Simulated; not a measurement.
# The cost of calculations on BNHSF

BNHSF (SMILES F[S]1[B]N1) has 5 atoms, and is taken here as neutral and with spin multiplicity 3, which need not be its ground state. A run at the r²SCAN-D4/def2-SVP level (65 basis functions) took 2.6 s, on 1 thread of an Arm Neoverse V2. Every run below took under ten seconds.

Neighbour distances include: S–F 2.01 Å, N–S 1.79 Å, B–S 1.80 Å, B–N 1.35 Å. Single points, run with an electronic-structure code. Settings: unrestricted. Each one ran with 1 thread of an Arm Neoverse V2.
- r²SCAN-D4 (def2-SVP, 65 functions; no search from other starts): 2.6 s; energy −577.69763 hartree
- HF (STO-3G, 25 functions): 0.24 s; energy −569.70614 hartree

No ratio is drawn from the two times, since the runs differ in settings.

The r²SCAN-D4/def2-SVP run was launched with `dft run input.yaml --threads 1 --pin off --max-ram 2610MiB --events-out events.jsonl --progress --plain --runs-dir runs`.

Each time is the wall time of a single run on a shared host, where other jobs can slow it. The times of the program are those of a development build of December 2026. Unless noted, its times include a search for a lower state from other starts. The results hold for the settings shown, and need not be converged.
